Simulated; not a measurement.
# How long does revPBE0 take for CH4FGaS?

CH4FGaS has 8 atoms, and is taken here with a charge of +1 and with spin multiplicity 2. A run at the revPBE0/aug-pcseg-2 level (293 basis functions) needed 12 s, on 4 threads of an Arm Neoverse V1.

Neighbour distances include: Ga–S 2.77 Å, Ga–F 1.76 Å, Ga–C 1.95 Å, C–S 1.83 Å. Single points with forces, run with an electronic-structure code. Settings: unrestricted. Each run used 4 threads of an Arm Neoverse V1.

| Method | Basis | Energy (hartree) | Wall time | Notes |
| --- | --- | --- | --- | --- |
| revPBE0 | aug-pcseg-2 (293 functions) | −2462.93418 | 12 s |  |
| B2PLYP | def2-mTZVP (108 functions) | −2462.51056 | 23 s | 16 frozen orbitals |

No ratio is drawn from the two times, since the runs differ in settings.

The revPBE0/aug-pcseg-2 run was launched with `dft run in.yaml --threads 4 --pin off --events-out ev --progress --plain --max-ram 10444MiB`.

Times are wall-clock times, each measured once on a host shared with other jobs, which makes it rough. The times of the program are those of a development build of December 2026. Unless noted, its times include a search for a lower state from other starts. Results belong to these settings; their convergence is not shown here.
